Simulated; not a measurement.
# Li16Nb16CuO48 at 3 levels of theory: results, times and hardware

The system is a supercell of composition Li16Nb16CuO48. A run at the HSE06 level (81 atoms, 1×1×1 k mesh) took 4.1 min, on 8 threads of an Arm Neoverse V2. Every run below took under five minutes.

Cell: 81 atoms, edges of 11.101 Å, angles of 55.7°, 10.76 Å³ per atom. Single points with forces, computed with an electronic-structure code. Settings: spin-polarised; total moment held. Each run used 8 threads of an Arm Neoverse V2.
- PBE (plane waves to 420 eV with PAW (an earlier set); 1×1×1 shifted mesh): 29 s; gap 0.23 eV, largest force 0.157 eV/Å, net moment 1.00 μB
- r²SCAN (plane waves to 500 eV with PAW (an earlier set); 1×1×1 mesh): 28 s; gap 0.37 eV, largest force 0.182 eV/Å, net moment 1.00 μB
- HSE06 (plane waves to 420 eV with PAW (an earlier set); 1×1×1 mesh): 4.1 min; gap 0.75 eV, largest force 0.538 eV/Å, net moment 1.00 μB

No ratio to PBE is drawn for r²SCAN or HSE06, since the runs differ in settings. At one k point in this cell, the results of HSE06 may be off.

The HSE06 run was launched with `dft run input.yaml --threads 8 --pin off --max-ram 19783MiB --backend cpu --events-out ev --progress --plain --runs-dir out`.

Times are wall-clock times, each measured once on a host shared with other jobs, which makes it rough. The program was a development build of December 2026, and later builds may differ in speed. With spin, its times can include a search for a lower state. Gaps lie between the cell's highest filled and lowest empty level on the k mesh. The 1×1×1 mesh is coarse, and a denser one would cost more. Results belong to these settings; their convergence is not shown here.
